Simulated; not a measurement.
# What LDA and CCSD(T) cost for C3H7FO

C3H7FO (SMILES CC(C)(O)F) has 12 atoms, and is taken here as neutral and with spin multiplicity 1. A run at the CCSD(T)/def2-TZVPP level (253 basis functions) finished in 3.3 min, on 4 threads of an Arm Neoverse V1. Every run below took under five minutes.

Neighbour distances include: C–F 1.40 Å, C–O 1.38 Å, C–C 1.51 Å, O–H 0.96 Å. Single points, run with an electronic-structure code. Each one ran with 4 threads of an Arm Neoverse V1.

| Method | Basis | Energy (hartree) | Correlation energy (hartree) | HOMO–LUMO gap (eV) | Dipole (D) | Wall time | Notes |
| --- | --- | --- | --- | --- | --- | --- | --- |
| LDA | def2-TZVPP (253 functions) | −291.45029 | – | 7.17 | – | 1.4 s |  |
| BLYP-D4 | def2-TZVPP (253 functions) | −293.66413 | – | 7.03 | – | 2.1 s |  |
| B97M-V | def2-TZVPP (253 functions) | −293.68272 | – | 7.88 | – | 9.0 s |  |
| r²SCAN-D4 | def2-TZVPP (253 functions) | −293.58987 | – | 8.30 | 1.87 | 4.9 s | also forces |
| BHLYP-D4 | def2-TZVPP (253 functions) | −293.59604 | – | 11.95 | – | 2.8 s |  |
| HSE06-D4 | def2-TZVPP (253 functions) | −293.40907 | – | 8.93 | – | 3.0 s |  |
| PBE0-D4 | def2-TZVPP (253 functions) | −293.42431 | – | 9.71 | – | 2.7 s |  |
| B2PLYP | def2-TZVPP (253 functions) | −293.52375 | – | – | – | 5.5 s | 5 frozen orbitals |
| MP2 | def2-QZVPP (495 functions) | −293.22182 | −1.08944 | – | – | 35 s | 5 frozen orbitals |
| RPA@PBE | def2-TZVPP (253 functions) | −293.67518 | −1.61090 | – | – | 6.0 s | 5 frozen orbitals |
| CCSD(T) | def2-TZVPP (253 functions) | −293.20259 | −1.08359 | – | – | 3.3 min | 5 frozen orbitals |

On like hardware and at like settings, B2PLYP/def2-TZVPP took about 4.1 times as long as LDA/def2-TZVPP, RPA@PBE/def2-TZVPP about 4.4 times and CCSD(T)/def2-TZVPP about 140 times. No ratio to LDA/def2-TZVPP is drawn for r²SCAN-D4/def2-TZVPP or MP2/def2-QZVPP, since the runs differ in settings.

The CCSD(T)/def2-TZVPP run was launched with `dft run in.yaml --threads 4 --pin off --events-out ev --progress --plain --max-ram 10444MiB`.

Each time is the wall time of a single run on a shared host, where other jobs can slow it. The times of the program are those of a development build of December 2026. Unless noted, its times include a search for a lower state from other starts. Results belong to these settings; their convergence is not shown here.
